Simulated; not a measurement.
# K4H4: results and run times by method

K4H4 has 8 atoms, and is taken here as neutral and with spin multiplicity 3, which need not be its ground state. A run at the PBE0-D4/def2-TZVP level (156 basis functions) finished in 29 s, on 4 threads of an Intel Xeon at 2.5 GHz. Every run below took under a minute.

Neighbour distances: K–K 3.62 to 3.82 Å, K–H 2.57 to 2.67 Å. No bond of normal length joins K3H2, K, H and H, which come within 0.78 Å. Single points, run with an electronic-structure code. Settings: def2-TZVP (156 functions); unrestricted; no search from other starts. Each run used 4 threads of an Intel Xeon at 2.5 GHz.

| Method | Energy (hartree) | Wall time | Notes |
| --- | --- | --- | --- |
| PBE-D4 | −2401.13928 | 12 s | started from an earlier run |
| r²SCAN-D4 | −2401.86394 | 37 s | started from an earlier run |
| PBE0-D4 | −2401.33180 | 29 s |  |

No ratio to PBE-D4 is drawn for r²SCAN-D4 or PBE0-D4, because of different settings or a start from an earlier run.

The PBE0-D4 run was launched with `dft run in.yaml --threads 4 --pin off --events-out ev --progress --plain --max-ram 3916MiB`.

Times are wall-clock times, each measured once on a host shared with other jobs, which makes it rough. The times of the program are those of a development build of December 2026. The results hold for the settings shown, and need not be converged.
